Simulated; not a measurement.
# What PBE and r²SCAN cost for GdAlO3

The system is a crystal of composition GdAlO3. A run at the r²SCAN level (5 atoms, 6×6×6 k mesh) needed 40 s, on 1 thread of an Arm Neoverse V2. Every run below took under five minutes.

Cell: 5 atoms, space group R3m, edges of 3.742 Å, angles of 89.9°, 10.48 Å³ per atom. Single points with forces, stress and populations, run with an electronic-structure code. Settings: a 6×6×6 k mesh; spin-polarised. Each one ran with 1 thread of an Arm Neoverse V2.

| Method | Basis | Gap (eV) | Pressure (GPa) | Largest force (eV/Å) | Net moment (μB) | Wall time | Notes |
| --- | --- | --- | --- | --- | --- | --- | --- |
| PBE | PAW, 420 eV | 1.88 | 0.0 | 0.000 | 7.00 | 81 s | also bands on a path, DOS, Bader charges and fields on a grid |
| r²SCAN | PAW, 500 eV | 3.19 | −5.5 | 0.009 | 7.00 | 40 s |  |

No ratio is drawn from the two times, since the runs differ in settings.

The r²SCAN run was launched with `dft run input.yaml --threads 1 --pin off --max-ram 2560MiB --backend cpu --events-out ev --progress --plain --runs-dir out`.

Times are wall-clock times, each measured once on a shared host, where other jobs can slow it. The program was a development build of December 2026, and later builds may differ in speed. With spin, its times can include a search for a lower state. Gaps are read on the k mesh, which can miss the band edges. Some runs may not have reached the lowest state. Results belong to these settings; their convergence is not shown here.
